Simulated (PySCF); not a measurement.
# What PBE0 and B3LYP cost for C6H13OP

C6H13OP (SMILES C=CP(C)(=O)CCC) has 21 atoms, and is taken here as neutral and with spin multiplicity 1. An NMR calculation at the B3LYP/pcSseg-1 level (208 basis functions) finished in 27 s in PySCF, on 1 thread of an AMD EPYC 9R45 (Zen 5). Every run below took under a minute.

Neighbour distances: P–O 1.50 Å, C–P 1.81 to 1.83 Å, C–C 1.33 to 1.53 Å, C–H 1.09 to 1.10 Å. NMR calculations, computed with PySCF 2.14.0 (with in-house routines). Settings: pcSseg-1 (208 functions); density fitting. Hardware for each run: 1 thread of an AMD EPYC 9R45 (Zen 5).

| Method | Mean C shielding (ppm) | Mean H shielding (ppm) | HOMO–LUMO gap (eV) | Wall time | Notes |
| --- | --- | --- | --- | --- | --- |
| B3LYP | 116.1 | 28.95 | 6.33 | 27 s |  |
| PBE0 | 122.2 | 28.71 | 7.18 | 26 s | continuum solvent, dichloromethane |

No ratio is drawn from the two times, since the runs differ in settings.

Times are wall-clock times, each measured once on a shared host, where other jobs can slow it. The results hold for the settings shown, and need not be converged.
